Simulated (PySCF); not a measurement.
# Timings for CH3Cl2LaO: PBE, CCSD(T) and more

CH3Cl2LaO has 8 atoms, and is taken here as neutral and with spin multiplicity 1. A run at the CCSD(T)/def2-TZVP level (194 basis functions) needed 13 min in PySCF, on 2 threads of an Intel Xeon Platinum 8488C (Sapphire Rapids).

Neighbour distances include: La–Cl 2.63 Å, La–O 2.13 Å, La–C 3.52 Å, C–O 1.39 Å. Single points, computed with PySCF 2.14.0. Settings: density fitting; core potential.

| Method | Basis | Energy (hartree) | Correlation energy (hartree) | HOMO–LUMO gap (eV) | Dipole (D) | Wall time | Hardware | Notes |
| --- | --- | --- | --- | --- | --- | --- | --- | --- |
| PBE-D4 | def2-TZVPP (244 functions) | −1066.93795 | – | 3.67 | 4.49 | 29 s | 2 threads, Arm Neoverse V2 |  |
| SVWN5 | def2-TZVPP (244 functions) | −1063.48261 | – | 3.69 | 4.51 | 22 s | 2 threads, Arm Neoverse V2 |  |
| r²SCAN-D4 | def2-TZVPP (244 functions) | −1067.32195 | – | 4.39 | 4.64 | 65 s | 2 threads, Arm Neoverse V2 |  |
| B3LYP-D4 | def2-TZVPP (244 functions) | −1067.48388 | – | 5.23 | 4.61 | 26 s | 2 threads, Arm Neoverse V2 |  |
| PBE0-D4 | def2-TZVPP (244 functions) | −1066.99621 | – | 5.78 | 4.61 | 26 s | 2 threads, Arm Neoverse V2 |  |
| ωB97M-V | def2-TZVPP (244 functions) | −1067.25450 | – | 9.22 | 4.68 | 98 s | 2 threads, Arm Neoverse V2 |  |
| PBE-QIDH | def2-TZVPP (244 functions) | −1066.74767 | – | – | – | 26 s | 2 threads, Arm Neoverse V2 | 12 frozen orbitals |
| MP2 | def2-TZVPP (244 functions) | −1065.97865 | −1.02945 | – | – | 9.0 s | 2 threads, Arm Neoverse V2 | 12 frozen orbitals |
| CCSD(T) | def2-SVP (111 functions) | −1065.31267 | −0.81368 | – | – | 3.3 min | 2 threads, Arm Neoverse V2 | 12 frozen orbitals |
| CCSD(T) | def2-TZVP (194 functions) | −1066.01573 | −1.07355 | – | – | 13 min | 2 threads, Intel Xeon Platinum 8488C (Sapphire Rapids) | 12 frozen orbitals |

On like hardware and at like settings, ωB97M-V/def2-TZVPP took about 3.3 times as long as PBE-D4/def2-TZVPP, PBE-QIDH/def2-TZVPP about 0.89 times and MP2/def2-TZVPP about 0.31 times. A ratio under one can come from fewer iterations or a quieter host. No ratio to PBE-D4/def2-TZVPP is drawn for CCSD(T)/def2-SVP or CCSD(T)/def2-TZVP, since the runs differ in hardware or settings.

The CCSD(T)/def2-TZVP run was launched with `python input.py`.

Times are wall-clock times, each measured once on a shared host, where other jobs can slow it. The results hold for the settings shown, and need not be converged.
